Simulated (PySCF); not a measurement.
How long does CCSD(T) take for SiH6O?

SiH6O has 8 atoms, and is taken here as neutral and with spin multiplicity 1. A run at the CCSD(T)/def2-TZVPP level (157 basis functions) took 2.3 min in PySCF, on 2 threads of an Arm Neoverse V2.

Neighbour distances: Si–O 1.87 Å, Si–H 1.48 to 1.74 Å, O–H 0.97 to 1.11 Å. The geometry comes from a search for a transition state. Single points, run with PySCF 2.14.0. Settings: def2-TZVPP (157 functions); density fitting. Each run used 2 threads of an Arm Neoverse V2.

Method     Energy (hartree)  Correlation energy (hartree)  HOMO–LUMO gap (eV)  Dipole (D)  Wall time  Notes
PBE-D4     −368.05364        –                             5.45                2.33        6.6 s
SVWN5      −366.54535        –                             5.31                2.30        5.1 s
r²SCAN-D4  −368.22387        –                             6.24                2.42        14 s
B3LYP-D4   −368.32583        –                             7.06                2.37        5.7 s
PBE0-D4    −368.08285        –                             7.52                2.39        5.7 s
ωB97M-V    −368.22063        –                             11.28               2.44        29 s
PBE-QIDH   −367.98441        –                             –                   –           5.7 s      6 frozen orbitals
MP2        −367.66268        −0.43001                      –                   –           1.0 s      6 frozen orbitals
CCSD(T)    −367.70806        −0.47539                      –                   –           2.3 min    6 frozen orbitals

At the same numerical settings on the same kind of machine, ωB97M-V took about 4.3 times as long as PBE-D4, PBE-QIDH about 0.86 times and CCSD(T) about 21 times. A ratio under one can come from fewer iterations or a quieter host. No ratio to PBE-D4 is drawn for MP2, because of a very short run. MP2 gives 90 % of the correlation energy of CCSD(T).

The CCSD(T) run was launched with:
    python input.py

Each time is the wall time of a single run on a host shared with other jobs, which makes it rough. Results belong to these settings; their convergence is not shown here.
